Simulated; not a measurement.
# How long does CCSD(T) take for AlBH4OF2?

AlBH4OF2 has 9 atoms, and is taken here as neutral and with spin multiplicity 1. A run at the CCSD(T)/def2-TZVPP level (222 basis functions) took 50 s, on 4 threads of an Intel Xeon Platinum 8375C (Ice Lake). Every run below took under a minute.

Neighbour distances include: Al–O 1.85 Å, Al–B 2.36 Å, B–F 1.34 to 1.35 Å, B–O 1.53 Å. The geometry need not be a minimum. Single points, computed with an electronic-structure code. Each run used 4 threads of an Intel Xeon Platinum 8375C (Ice Lake).

| Method | Basis | Energy (hartree) | Correlation energy (hartree) | HOMO–LUMO gap (eV) | Wall time | Notes |
| --- | --- | --- | --- | --- | --- | --- |
| LDA | def2-TZVPP (222 functions) | −541.75202 | – | – | 0.85 s |  |
| PBE-D4 | def2-TZVPP (222 functions) | −544.46001 | – | – | 1.1 s |  |
| B97M-V | def2-TZVPP (222 functions) | −544.77827 | – | – | 3.9 s |  |
| r²SCAN-D4 | def2-TZVPP (222 functions) | −544.75398 | – | – | 2.2 s |  |
| HF | STO-3G (33 functions) | −535.80006 | – | – | 0.15 s |  |
| B3LYP-D4 | def2-TZVPP (222 functions) | −544.95417 | – | – | 1.6 s |  |
| PBE0-D4 | def2-TZVPP (222 functions) | −544.49325 | – | 7.89 | 1.6 s |  |
| ωB97M-V | def2-TZVPP (222 functions) | −544.81022 | – | – | 4.0 s |  |
| B2PLYP | def2-TZVPP (222 functions) | −544.61940 | – | – | 3.1 s | 9 frozen orbitals |
| MP2 | def2-QZVPP (418 functions) | −544.03767 | −1.02144 | – | 11 s | 9 frozen orbitals |
| RPA@PBE | def2-TZVPP (222 functions) | −544.41006 | −1.47911 | – | 3.1 s | 9 frozen orbitals |
| CCSD(T) | def2-TZVPP (222 functions) | −543.98841 | −0.99332 | – | 50 s | 9 frozen orbitals |

On like hardware and at like settings, B2PLYP/def2-TZVPP took about 2.7 times as long as PBE-D4/def2-TZVPP, RPA@PBE/def2-TZVPP about 2.7 times and CCSD(T)/def2-TZVPP about 43 times. No ratio to PBE-D4/def2-TZVPP is drawn for MP2/def2-QZVPP, since the runs differ in settings.

The CCSD(T)/def2-TZVPP run was launched with `dft run in.yaml --threads 4 --pin off --events-out ev --progress --plain --max-ram 9574MiB`.

Each time is the wall time of a single run on a host shared with other jobs, which makes it rough. The program was a development build of December 2026, and later builds may differ in speed. Unless noted, its times include a search for a lower state from other starts. The results hold for the settings shown, and need not be converged.
